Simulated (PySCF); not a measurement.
# C5H4ClOS: results and run times by method

C5H4ClOS (SMILES Cc1csc([O-])c1Cl) has 12 atoms, and is taken here with a charge of −1 and with spin multiplicity 1. An NMR calculation at the PBE0/pcSseg-1 level (170 basis functions) needed 22 s in PySCF, on 1 thread of an Arm Neoverse V1. Every run below took under a minute.

Neighbour distances include: C–Cl 1.75 Å, C–S 1.74 to 1.86 Å, C–O 1.22 Å, C–C 1.35 to 1.50 Å. NMR calculations, computed with PySCF 2.14.0 (with in-house routines). Settings: density fitting. Hardware for each run: 1 thread of an Arm Neoverse V1.

| Method | Basis | Mean C shielding (ppm) | Mean H shielding (ppm) | HOMO–LUMO gap (eV) | Wall time | Notes |
| --- | --- | --- | --- | --- | --- | --- |
| OPBE | cc-pVDZ (140 functions) | 104.3 | 29.41 | 3.53 | 19 s |  |
| PBE0 | pcSseg-1 (170 functions) | 85.1 | 29.28 | 5.40 | 22 s | also field gradients |

No cost ratio is given, since the runs differ in settings.

Each time is the wall time of a single run on a host shared with other jobs, which makes it rough. Results belong to these settings; their convergence is not shown here.
